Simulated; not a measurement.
How long does PBE0 take for C6H4Cl3F3Ti?

C6H4Cl3F3Ti has 17 atoms, and is taken here with a charge of −1 and with spin multiplicity 2. A run at the PBE0-D4/def2-TZVP level (459 basis functions) needed 13 s, on one NVIDIA H100 GPU and 2 threads of an AMD EPYC 7R13 (Zen 3). Every run below took under a minute.

Neighbour distances include: Ti–Cl 2.21 Å, Ti–C 2.37 to 2.39 Å, C–F 1.35 to 1.36 Å, C–C 1.42 to 1.50 Å. Single points, run with an electronic-structure code. Settings: def2-TZVP (459 functions); unrestricted; no search from other starts; density fitting. Hardware for each run: one NVIDIA H100 GPU and 2 threads of an AMD EPYC 7R13 (Zen 3).

Method   Energy (hartree)  Wall time  Notes
PBE-D4   −2759.89120       5.5 s      started from an earlier run
HF       −2755.31612       4.7 s      started from an earlier run
PBE0-D4  −2760.03285       13 s

No ratio to PBE-D4 is drawn for PBE0-D4, since the runs differ in settings. The highest filled level lies above zero in at least one run, where the extra charge is then held only by the finite basis. A busy host probably lengthened the runs of PBE-D4, HF and PBE0-D4.

The PBE0-D4 run was launched with:
    dft run in.yaml --threads 2 --pin off --events-out ev --progress --plain --max-ram 22528MiB --backend cuda --devices 0, --max-vram 18GiB

Times are wall-clock times, each measured once on a host shared with other jobs, which makes it rough. Other jobs may have used the GPU too. The program was a development build of December 2026, and later builds may differ in speed. The results hold for the settings shown, and need not be converged.
